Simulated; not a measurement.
# What HF and PBE0 cost for C4H8BNO

C4H8BNO (SMILES BN1C=C(C)OC1) has 15 atoms, and is taken here as neutral and with spin multiplicity 1. A geometry optimisation at the PBE0/STO-3G level (43 basis functions) finished in 71 s, on 1 thread of an Arm Neoverse V1. Every run below took under five minutes.

Neighbour distances at the start include: C–O 1.41 to 1.44 Å, C–N 1.40 to 1.44 Å, B–N 1.52 Å, C–C 1.31 to 1.47 Å. Geometry optimisations, run with an electronic-structure code.
- HF (def2-SVP, 138 functions): 60 s on 2 threads of an AMD EPYC 7R13 (Zen 3); energy −309.89038 hartree, dipole 1.26 D
- PBE0 (STO-3G, 43 functions; no search from other starts): 71 s on 1 thread of an Arm Neoverse V1; energy −307.81052 hartree, dipole 1.86 D

No cost ratio is given, since the runs differ in hardware and settings.

The PBE0/STO-3G run was launched with `dft run input.yaml --threads 1 --pin off --max-ram 2048MiB --backend cpu --events-out ev --progress --plain --runs-dir out`.

Each time is the wall time of a single run on a shared host, where other jobs can slow it. The program was a development build of December 2026, and later builds may differ in speed. Unless noted, its times include a search for a lower state from other starts. Results belong to these settings; their convergence is not shown here.
